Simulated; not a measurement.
# What BLYP and CCSD(T) cost for CH7OSi2

CH7OSi2 (SMILES C[SiH2]O[SiH2]) has 11 atoms, and is taken here as neutral and with spin multiplicity 2. A run at the CCSD(T)/def2-TZVPP level (244 basis functions) needed 22 min, on 4 threads of an Arm Neoverse V1.

Neighbour distances: Si–O 1.63 to 1.64 Å, Si–C 1.86 Å, Si–H 1.49 Å, C–H 1.09 Å. Single points, computed with an electronic-structure code. Settings: unrestricted. Each one ran with 4 threads of an Arm Neoverse V1.

| Method | Basis | Energy (hartree) | Correlation energy (hartree) | Dipole (D) | Wall time | Notes |
| --- | --- | --- | --- | --- | --- | --- |
| BLYP-D4 | def2-TZVPP (244 functions) | −696.60299 | – | – | 4.2 s |  |
| revPBE-D4 | def2-TZVPP (244 functions) | −696.49283 | – | – | 3.7 s |  |
| B97M-V | def2-TZVPP (244 functions) | −696.46390 | – | – | 14 s |  |
| r²SCAN-D4 | def2-TZVPP (244 functions) | −696.52209 | – | 0.94 | 8.5 s | also forces |
| HSE06-D4 | def2-TZVPP (244 functions) | −696.24099 | – | – | 8.0 s |  |
| PBE0-D4 | def2-TZVPP (244 functions) | −696.26109 | – | – | 7.5 s |  |
| r²SCANh-D4 | def2-TZVPP (244 functions) | −696.51393 | – | – | 13 s |  |
| B2PLYP | def2-TZVPP (244 functions) | −696.30439 | – | – | 8.5 s | 12 frozen orbitals |
| MP2 | def2-QZVPP (464 functions) | −695.52064 | −0.68731 | – | 34 s | 12 frozen orbitals |
| RPA@PBE | def2-TZVPP (244 functions) | −695.87805 | −1.12659 | – | 7.0 s | 12 frozen orbitals |
| CCSD(T) | def2-TZVPP (244 functions) | −695.52140 | −0.71288 | – | 22 min | 12 frozen orbitals |

No ratio to BLYP-D4/def2-TZVPP is drawn for the higher levels, because of different settings or searches for a lower state.

The CCSD(T)/def2-TZVPP run was launched with `dft run in.yaml --threads 4 --pin off --events-out ev --progress --plain --max-ram 10444MiB`.

Times are wall-clock times, each measured once on a shared host, where other jobs can slow it. The times of the program are those of a development build of December 2026. Unless noted, its times include a search for a lower state from other starts. The results hold for the settings shown, and need not be converged.
